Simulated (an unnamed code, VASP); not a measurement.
# The cost of calculations on CaZrN2

The system is a crystal of composition CaZrN2. A run at the G₀W₀@PBE level (4 atoms, 6×6×2 k mesh) needed 14 min in the unnamed code, on 2 threads of an Arm Neoverse V2.

Cell: 4 atoms, space group P3m1, edges of 3.700, 3.700 and 5.668 Å, angles of 90°, 90° and 120°, 16.80 Å³ per atom. Single points, computed with the unnamed code. Settings: no spin polarisation.

| Method | Basis | k mesh | Gap (eV) | Pressure (GPa) | Largest force (eV/Å) | Correlation energy (eV/atom) | Wall time | Hardware | Notes |
| --- | --- | --- | --- | --- | --- | --- | --- | --- | --- |
| PBE | PAW, 420 eV | 6×6×4 | 2.02 | 1.2 | 0.163 | – | 1.1 s | 4 threads, Arm Neoverse V1 | also forces and stress |
| r²SCAN | PAW, 500 eV | 6×6×4 | 2.33 | 0.0 | 0.002 | – | 6.1 s | 2 threads, Arm Neoverse V1 | also forces and stress |
| HSE06 | PAW, 420 eV | 6×6×2 | 3.01 | −0.8 | 0.473 | – | 16 s | 4 threads, Arm Neoverse V1 | also forces, stress and fields on a grid |
| HSE06 | PAW, 420 eV | 6×6×4 | 3.03 | −1.0 | 0.369 | – | 58 s | 4 threads, Arm Neoverse V1 | also forces, stress, bands on a path and fields on a grid |
| PBE0 | PAW, 420 eV | 6×6×4 | 3.76 | −1.0 | 0.380 | – | 3.4 min | 2 threads, Arm Neoverse N1 | also forces, stress, bands on a path and fields on a grid |
| RPA@PBE | norm-conserving potentials, 1240 eV | 6×6×2 | – | – | – | −14.340 | 15 min | 1 × NVIDIA H100 + 2 threads, AMD EPYC 7R13 (Zen 3) | response to 255 eV, extrapolated |
| G₀W₀@HSE06 | PAW, 420 eV | 6×6×2 | 3.39 | – | – | – | 4.3 min | 2 threads, Arm Neoverse V2 | 252 empty bands; screening to 140 eV; contour deformation |
| G₀W₀@LDA | PAW, 420 eV | 6×6×2 | 3.03 | – | – | – | 2.6 min | 2 threads, Arm Neoverse V2 | 252 empty bands; screening to 140 eV; contour deformation |
| G₀W₀@PBE | PAW, 420 eV | 6×6×2 | 3.05 | – | – | – | 14 min | 2 threads, Arm Neoverse V2 | 464 empty bands; screening to 210 eV; contour deformation |

No ratio to PBE is drawn for the higher levels, since the runs differ in hardware or settings. From PBE to HSE06 (6×6×4 mesh) the gap goes from 2.02 to 3.03 eV. The 3.39 eV of G₀W₀@HSE06 is a quasiparticle gap; its starting point has 3.01 eV.

The cell is the same as above. Single points, run with VASP 6.6.1. Settings: a 6×6×2 k mesh; no spin polarisation.

| Method | Basis | Gap (eV) | Pressure (GPa) | Largest force (eV/Å) | Notes |
| --- | --- | --- | --- | --- | --- |
| PBE | PAW (Ca_sv, N, Zr_sv), 600 eV | 2.01 | 1.7 | 0.120 | also forces and stress |
| r²SCAN | PAW (Ca_sv, N, Zr_sv), 660 eV | 2.31 | 0.8 | 0.036 | also forces, stress and fields on a grid |
| HSE06 | PAW (Ca_sv, N, Zr_sv), 520 eV | 3.01 | −0.4 | 0.388 | also forces and stress |
| G₀W₀@PBE | PAW (Ca_sv_GW, N_GW, Zr_sv_GW), 500 eV | 2.99 | – | – | 268 bands; screening to 140 eV; PRECFOCK = Fast |

The 2.99 eV of G₀W₀@PBE is a quasiparticle gap; its starting point has 2.01 eV.

Starting cell: 4 atoms, space group P3m1, edges of 3.703, 3.703 and 5.726 Å, angles of 90°, 90° and 120°, 16.99 Å³ per atom. Relaxations of cell and atoms, run with the unnamed code. Settings: a 12×12×4 k mesh; no spin polarisation. Each one ran with 2 threads of an Arm Neoverse N1.

| Method | Basis | Relaxed volume (Å³/atom) | Gap (eV) | Wall time | Notes |
| --- | --- | --- | --- | --- | --- |
| PBEsol | PAW, 420 eV | 16.41 | 1.94 | 69 s |  |
| r²SCAN | PAW, 500 eV | 16.80 | 2.33 | 2.2 min | also fields on a grid |

No cost ratio is given, since the runs differ in settings.

The G₀W₀@PBE (unnamed code) run was launched with `dft run input.yaml --threads 2 --pin off --max-ram 3686MiB --backend cpu --events-out ev --progress --plain --runs-dir out`.

Each time is the wall time of a single run on a host shared with other jobs, which makes it rough. Other jobs may have used the GPU too. The unnamed code was a development build of December 2026, and later builds may differ in speed. Gaps are read on the k mesh, which can miss the band edges. The results hold for the settings shown, and need not be converged.
